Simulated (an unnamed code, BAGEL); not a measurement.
# ZnSiH4O at 2 levels of theory: results, times and hardware

ZnSiH4O (SMILES [OH][Zn][SiH3]) has 7 atoms, and is taken here as neutral and with spin multiplicity 3, which need not be its ground state. A run at the r²SCAN-D4/def2-SVP level (83 basis functions) took 19 s in the unnamed code, on 1 thread of an Intel Xeon at 2.5 GHz (Skylake/Cascade Lake). Every run below took under a minute.

Neighbour distances: Zn–Si 2.33 Å, Zn–O 1.73 Å, Si–H 1.47 Å, O–H 0.95 Å. Single point, computed with the unnamed code. Settings: def2-SVP (83 functions); unrestricted; no search from other starts. r²SCAN-D4 took 19 s on 1 thread of an Intel Xeon at 2.5 GHz (Skylake/Cascade Lake). Result: energy −2145.85642 hartree.

Another geometry was used too. Neighbour distances: Zn–Si 2.33 Å, Zn–O 1.73 Å, Si–H 1.46 to 1.47 Å, O–H 0.95 Å. Single point, computed with BAGEL 1.2.2. Settings: def2-SVPD (113 functions); restricted open-shell; density fitting with qzvpp-jkfit. HF took 9.6 s on 1 thread of an Arm Neoverse V1. Result: energy −2143.39271 hartree, dipole 3.14 D.

The r²SCAN-D4/def2-SVP run was launched with `dft run input.yaml --threads 1 --pin off --max-ram 2610MiB --events-out events.jsonl --progress --plain --runs-dir runs`.

Each time is the wall time of a single run on a host shared with other jobs, which makes it rough. The times of the unnamed code are those of a development build of December 2026. Results belong to these settings; their convergence is not shown here.
